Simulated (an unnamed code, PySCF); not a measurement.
C3H9B at 14 levels of theory: results, times and hardware

C3H9B (SMILES BCCC) has 13 atoms, and is taken here as neutral and with spin multiplicity 1. A run at the CCSD(T)/def2-TZVPP level (250 basis functions) finished in 11 min in the unnamed code, on 2 threads of an Arm Neoverse V2.

Neighbour distances: C–C 1.52 Å, B–C 1.55 Å, C–H 1.09 to 1.11 Å, B–H 1.20 Å. Single points, computed with the unnamed code. Settings: def2-TZVPP (250 functions). Each one ran with 2 threads of an Arm Neoverse V2.

Method      Energy (hartree)  Correlation energy (hartree)  HOMO–LUMO gap (eV)  Dipole (D)  Wall time  Notes
LDA         −143.15800        –                             4.91                –           1.8 s
revPBE-D4   −144.59025        –                             5.19                –           3.0 s
B97M-V      −144.62801        –                             5.83                –           14 s
r²SCAN-D4   −144.51570        –                             5.83                0.71        7.0 s      also forces
HSE06-D4    −144.41842        –                             6.73                –           4.1 s
PBE0-D4     −144.42907        –                             7.52                –           3.8 s
r²SCANh-D4  −144.51282        –                             6.69                –           7.0 s
PBE-QIDH    −144.40489        –                             –                   –           7.5 s      4 frozen orbitals
RPA@PBE     −144.64119        −1.11464                      –                   –           8.0 s      4 frozen orbitals
CCSD(T)     −144.27460        −0.71225                      –                   –           11 min     4 frozen orbitals

At the same numerical settings on the same kind of machine, PBE-QIDH took about 4.3 times as long as LDA, RPA@PBE about 4.6 times and CCSD(T) about 390 times. No ratio to LDA is drawn for r²SCAN-D4, since the runs differ in settings.

Another geometry was used too. Neighbour distances: C–C 1.53 to 1.56 Å, B–C 1.56 Å, C–H 1.11 Å, B–H 1.22 Å. Single points, computed with the unnamed code. Settings: def2-TZVP (178 functions); no search from other starts; started from an earlier run. Hardware for each run: 4 threads of an Arm Neoverse V2.

Method     Energy (hartree)  Correlation energy (hartree)  HOMO–LUMO gap (eV)  Wall time  Notes
revPBE-D4  −144.58582        –                             5.12                1.1 s
HF         −143.55476        –                             14.13               0.55 s
MP2        −144.16697        −0.61221                      –                   1.0 s      4 frozen orbitals

No ratio to revPBE-D4 is drawn for MP2, because of a start from an earlier run.

Another geometry was used too. Neighbour distances: C–C 1.52 to 1.53 Å, B–C 1.57 Å, C–H 1.09 to 1.10 Å, B–H 1.17 Å. TDDFT calculations with polarisability, run with PySCF 2.14.0 (with in-house routines). Settings: density fitting. Each one ran with 1 thread of an Arm Neoverse V2.

Method   Basis                      Lowest singlet excitation (eV)  HOMO–LUMO gap (eV)  Notes
HCTH407  def2-SVP (101 functions)   5.28                            5.22                6 singlets and 5 triplets; Tamm–Dancoff; also fields on a grid
PBE0     def2-SVPD (152 functions)  5.62                            7.42                6 singlets and 2 triplets

The CCSD(T)/def2-TZVPP run was launched with:
    dft run in.yaml --threads 2 --pin off --events-out ev --progress --plain --max-ram 4352MiB

Times are wall-clock times, each measured once on a shared host, where other jobs can slow it. The unnamed code was a development build of December 2026, and later builds may differ in speed. Unless noted, its times include a search for a lower state from other starts. The results hold for the settings shown, and need not be converged.
